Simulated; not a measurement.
# The cost of calculations on GeSiH2F

GeSiH2F has 5 atoms, and is taken here with a charge of +1 and with spin multiplicity 1. A run at the CCSD(T)/def2-TZVPP level (149 basis functions) took 18 s, on 1 thread of an Intel Xeon 6975P-C (Granite Rapids). Every run below took under a minute.

Neighbour distances: Ge–Si 2.44 Å, Ge–F 2.05 Å, Si–F 1.82 Å, Si–H 1.50 Å. Single points, computed with an electronic-structure code. Each run used 1 thread of an Intel Xeon 6975P-C (Granite Rapids).

| Method | Basis | Energy (hartree) | Correlation energy (hartree) | HOMO–LUMO gap (eV) | Wall time | Notes |
| --- | --- | --- | --- | --- | --- | --- |
| PBE0 | def2-TZVPD (155 functions) | −2466.82742 | – | 3.62 | 3.3 s | also forces |
| CCSD(T) | def2-TZVPP (149 functions) | −2465.30763 | −0.61332 | – | 18 s | 15 frozen orbitals |

No ratio is drawn from the two times, since the runs differ in settings.

The CCSD(T)/def2-TZVPP run was launched with `dft run input.yaml --threads 1 --pin off --max-ram 2610MiB --events-out events.jsonl --progress --plain --runs-dir runs`.

Each time is the wall time of a single run on a host shared with other jobs, which makes it rough. The program was a development build of December 2026, and later builds may differ in speed. Unless noted, its times include a search for a lower state from other starts. The results hold for the settings shown, and need not be converged.
